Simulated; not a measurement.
# The cost of calculations on C5H12OSi

C5H12OSi (SMILES C=CC(OC)[SiH2]C) has 19 atoms, and is taken here as neutral and with spin multiplicity 1. A run at the CCSD(T)/def2-SVP level (162 basis functions) needed 3.3 min, on 2 threads of an AMD EPYC (Zen 3). Every run below took under five minutes.

Neighbour distances include: Si–C 1.88 to 1.92 Å, C–O 1.41 to 1.42 Å, C–C 1.34 to 1.50 Å, Si–H 1.49 Å. Single points, computed with an electronic-structure code. Hardware for each run: 2 threads of an AMD EPYC (Zen 3).

| Method | Basis | Energy (hartree) | Correlation energy (hartree) | Wall time | Notes |
| --- | --- | --- | --- | --- | --- |
| MP2 | def2-TZVPP (396 functions) | −561.41493 | −1.21352 | 51 s | 11 frozen orbitals |
| CCSD(T) | def2-SVP (162 functions) | −560.89271 | −1.10014 | 3.3 min | 11 frozen orbitals |

No ratio is drawn from the two times, since the runs differ in settings.

Another geometry was used too. Neighbour distances include: Si–C 1.90 to 1.93 Å, C–O 1.40 to 1.42 Å, C–C 1.32 to 1.49 Å, Si–H 1.47 Å. Single point, computed with an electronic-structure code. Settings: def2-SVP (162 functions); no search from other starts. r²SCAN-D4 took 7.5 s on 2 threads of an AMD EPYC (Zen 3). Result: energy −561.94632 hartree, HOMO–LUMO gap 5.41 eV.

The CCSD(T)/def2-SVP run was launched with `dft run input.yaml --threads 2 --pin off --max-ram 5220MiB --events-out events.jsonl --progress --plain --runs-dir runs`.

Times are wall-clock times, each measured once on a host shared with other jobs, which makes it rough. The program was a development build of December 2026, and later builds may differ in speed. Unless noted, its times include a search for a lower state from other starts. The results hold for the settings shown, and need not be converged.
